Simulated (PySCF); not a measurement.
# Timings for C7H5ClO: ωB97X and PBE0

C7H5ClO (SMILES O=c1ccccc(Cl)c1) has 14 atoms, and is taken here as neutral and with spin multiplicity 1. An NMR calculation at the PBE0/pcSseg-1 level (185 basis functions) took 25 s in PySCF, on 1 thread of an Arm Neoverse V2. Every run below took under a minute.

Neighbour distances: C–Cl 1.74 Å, C–O 1.22 Å, C–C 1.35 to 1.46 Å, C–H 1.08 Å. NMR calculations, run with PySCF 2.14.0 (with in-house routines). Settings: pcSseg-1 (185 functions); density fitting. Hardware for each run: 1 thread of an Arm Neoverse V2.
- PBE0: 25 s; mean C shielding 33.9 ppm, mean H shielding 24.57 ppm, HOMO–LUMO gap 4.52 eV
- ωB97X (continuum solvent, tetrahydrofuran): 28 s; mean C shielding 34.5 ppm, mean H shielding 24.35 ppm, HOMO–LUMO gap 8.73 eV

No cost ratio is given, since the runs differ in settings.

Each time is the wall time of a single run on a host shared with other jobs, which makes it rough. Results belong to these settings; their convergence is not shown here.
